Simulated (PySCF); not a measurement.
What WP04 and PBE0 cost for C5H10O2Si

C5H10O2Si (SMILES O=CC1COCC[SiH2]1) has 18 atoms, and is taken here as neutral and with spin multiplicity 1. An NMR calculation at the PBE0/pcSseg-1 level (193 basis functions) finished in 73 s in PySCF, on 1 thread of an Arm Neoverse N1.

Neighbour distances include: Si–C 1.88 to 1.91 Å, C–O 1.20 to 1.41 Å, C–C 1.50 to 1.54 Å, Si–H 1.49 to 1.50 Å. NMR calculations, run with PySCF 2.14.0 (with in-house routines). Settings: pcSseg-1 (193 functions); density fitting. Each run used 1 thread of an Arm Neoverse N1.

Method  Mean C shielding (ppm)  Mean H shielding (ppm)  HOMO–LUMO gap (eV)  Wall time  Notes
PBE0    105.2                   27.48                   6.36                73 s       also field gradients and fields on a grid
WP04    91.9                    28.03                   5.34                54 s

No ratio is drawn from the two times, since the runs differ in settings.

Each time is the wall time of a single run on a shared host, where other jobs can slow it. Results belong to these settings; their convergence is not shown here.
